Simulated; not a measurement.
# C3H7GaSi: results and run times by method

C3H7GaSi (SMILES C=C=C[SiH2][GaH2]) has 12 atoms, and is taken here as neutral and with spin multiplicity 1. A run at the CCSD(T)/def2-TZVPP level (281 basis functions) finished in 5.4 min, on 4 threads of an Arm Neoverse V1.

Neighbour distances include: Ga–Si 2.43 Å, Si–C 1.89 Å, C–C 1.30 to 1.32 Å, Ga–H 1.57 Å. Single points, run with an electronic-structure code. Hardware for each run: 4 threads of an Arm Neoverse V1.

| Method | Basis | Energy (hartree) | Correlation energy (hartree) | HOMO–LUMO gap (eV) | Dipole (D) | Wall time | Notes |
| --- | --- | --- | --- | --- | --- | --- | --- |
| LDA | def2-TZVPP (281 functions) | −2327.55040 | – | 4.05 | – | 2.0 s |  |
| BLYP-D4 | def2-TZVPP (281 functions) | −2332.88820 | – | 4.19 | – | 3.5 s |  |
| B97M-V | def2-TZVPP (281 functions) | −2332.42531 | – | 4.71 | – | 15 s |  |
| r²SCAN-D4 | def2-TZVPP (281 functions) | −2332.75084 | – | 4.68 | 1.88 | 8.0 s | also forces |
| CAM-B3LYP-D4 | def2-TZVPP (281 functions) | −2332.91690 | – | 8.36 | – | 6.0 s |  |
| HSE06-D4 | def2-TZVPP (281 functions) | −2332.32786 | – | 5.35 | – | 6.0 s |  |
| PBE0-D4 | def2-TZVPP (281 functions) | −2332.34296 | – | 6.11 | – | 5.0 s |  |
| B2PLYP | def2-TZVPP (281 functions) | −2332.25705 | – | – | – | 8.5 s | 17 frozen orbitals |
| MP2 | def2-QZVPP (540 functions) | −2331.01387 | −1.12134 | – | – | 40 s | 17 frozen orbitals |
| RPA@PBE | def2-TZVPP (281 functions) | −2331.16458 | −1.40372 | – | – | 8.0 s | 17 frozen orbitals |
| CCSD(T) | def2-TZVPP (281 functions) | −2330.75704 | −0.91850 | – | – | 5.4 min | 17 frozen orbitals |

With matching settings and hardware, B2PLYP/def2-TZVPP took about 4.2 times as long as LDA/def2-TZVPP, RPA@PBE/def2-TZVPP about 4.0 times and CCSD(T)/def2-TZVPP about 160 times. No ratio to LDA/def2-TZVPP is drawn for r²SCAN-D4/def2-TZVPP or MP2/def2-QZVPP, since the runs differ in settings.

The CCSD(T)/def2-TZVPP run was launched with `dft run in.yaml --threads 4 --pin off --events-out ev --progress --plain --max-ram 10444MiB`.

Times are wall-clock times, each measured once on a shared host, where other jobs can slow it. The program was a development build of December 2026, and later builds may differ in speed. Unless noted, its times include a search for a lower state from other starts. The results hold for the settings shown, and need not be converged.
